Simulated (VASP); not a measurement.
# How long does r²SCAN take for Ca3ZrN3?

The system is a crystal of composition Ca3ZrN3. A run at the r²SCAN level (7 atoms, 6×6×10 k mesh) took 17 min in VASP, with 1 MPI rank on an AMD EPYC (Zen 5).

Cell: 7 atoms, space group P3m1, edges of 6.713, 6.713 and 3.112 Å, angles of 90°, 90° and 120°, 17.35 Å³ per atom. Single points with forces and stress, computed with VASP 6.6.1. Settings: a 6×6×10 k mesh; no spin polarisation.
- PBE (plane waves to 520 eV with PAW (Ca_sv, N, Zr_sv)): 3.0 min with 1 MPI rank on an AMD EPYC 9R45 (Zen 5); no gap, pressure 0.3 GPa, largest force 0.030 eV/Å
- r²SCAN (plane waves to 660 eV with PAW (Ca_sv, N, Zr_sv); also fields on a grid): 17 min with 1 MPI rank on an AMD EPYC (Zen 5); no gap, pressure −0.8 GPa, largest force 0.116 eV/Å

No cost ratio is given, since the runs differ in hardware and settings. The time of r²SCAN includes a first step with PBE, which took 4.5 min.

Each step of the r²SCAN run was launched with `mpirun -np 1 vasp_std > vasp.out`.

Each time is the wall time of a single run on a host shared with other jobs, which makes it rough. The results hold for the settings shown, and need not be converged.
